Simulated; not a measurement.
# Timings for C10H14Br2CrO4: PBE, MP2 and more

C10H14Br2CrO4 has 31 atoms, and is taken here with a charge of −2 and with spin multiplicity 1. A run at the MP2/def2-SVP level (361 basis functions) took 15 s, on one NVIDIA H100 GPU and 2 threads of an AMD EPYC 7R13 (Zen 3), building on an earlier run.

Neighbour distances include: Cr–Br 2.60 Å, Cr–O 1.89 to 1.91 Å, C–O 1.29 to 1.30 Å, C–C 1.41 to 1.52 Å. Single points, computed with an electronic-structure code. Settings: no search from other starts; started from an earlier run. Hardware for each run: one NVIDIA H100 GPU and 2 threads of an AMD EPYC 7R13 (Zen 3).
- LDA (def2-TZVP, 659 functions; density fitting): 4.0 s; energy −6868.59951 hartree
- PBE-D4 (def2-TZVP, 659 functions; density fitting): 4.0 s; energy −6881.86803 hartree
- r²SCAN-D4 (def2-TZVP, 659 functions; density fitting): 5.0 s; energy −6883.22694 hartree, HOMO–LUMO gap 0.22 eV
- PBE0-D4 (def2-TZVP, 659 functions; density fitting): 5.5 s; energy −6882.02869 hartree, HOMO–LUMO gap 2.77 eV
- B2PLYP (def2-TZVP, 659 functions; 37 frozen orbitals; density fitting): 11 s; energy −6882.07560 hartree
- MP2 (def2-SVP, 361 functions; 37 frozen orbitals): 15 s; energy −6876.02256 hartree, correlation energy −2.86727 hartree

No ratio to PBE-D4/def2-TZVP is drawn for the higher levels, because of different settings or a start from an earlier run. The highest filled level lies above zero in at least one run, where the extra charge is then held only by the finite basis.

The MP2/def2-SVP run was launched with `dft run in.yaml --threads 2 --pin off --events-out ev --progress --plain --max-ram 22528MiB --backend cuda --devices 0, --max-vram 18GiB`.

Each time is the wall time of a single run on a shared host, where other jobs can slow it. Other jobs may have used the GPU too. The program was a development build of December 2026, and later builds may differ in speed. The results hold for the settings shown, and need not be converged.
